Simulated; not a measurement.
# Timings for NaCd48Se48: PBEsol and HSE06

The system is a supercell of composition NaCd48Se48 with a charge of +1 per cell. A run at the HSE06 level (97 atoms, 1×1×1 shifted k mesh) needed 4.5 min, on one NVIDIA GB300 GPU and 8 threads of an Arm Neoverse V2. Every run below took under five minutes.

Cell: 97 atoms, edges of 12.907, 14.903 and 14.042 Å, angles of 90°, 27.84 Å³ per atom. Single point with forces, populations and analysis of states, run with an electronic-structure code. Settings: plane waves to 420 eV with PAW; a 1×1×1 shifted k mesh; no spin polarisation; symmetry off. HSE06 took 4.5 min on one NVIDIA GB300 GPU and 8 threads of an Arm Neoverse V2. Result: gap 2.55 eV, largest force 0.070 eV/Å.

Starting cell: 97 atoms, edges of 12.907, 14.903 and 14.042 Å, angles of 90°, 27.84 Å³ per atom. Its atoms' positions may differ from those above. Relaxation of the atoms, computed with an electronic-structure code. Further output: populations. Settings: plane waves to 420 eV with PAW; a 1×1×1 shifted k mesh; no spin polarisation; symmetry off. PBEsol took 19 s on one NVIDIA GB300 GPU and 8 threads of an Arm Neoverse V2. Result: gap 1.59 eV.

The HSE06 run was launched with `dft run in.yaml --threads 8 --pin off --max-ram 118750MiB --runs-dir r --events-out ev --progress --plain --backend cuda --devices 0,`.

Times are wall-clock times, each measured once on a shared host, where other jobs can slow it. Other jobs may have used the GPU too. The program was a development build of December 2026, and later builds may differ in speed. Gaps lie between the cell's highest filled and lowest empty level on the k mesh. The results hold for the settings shown, and need not be converged.
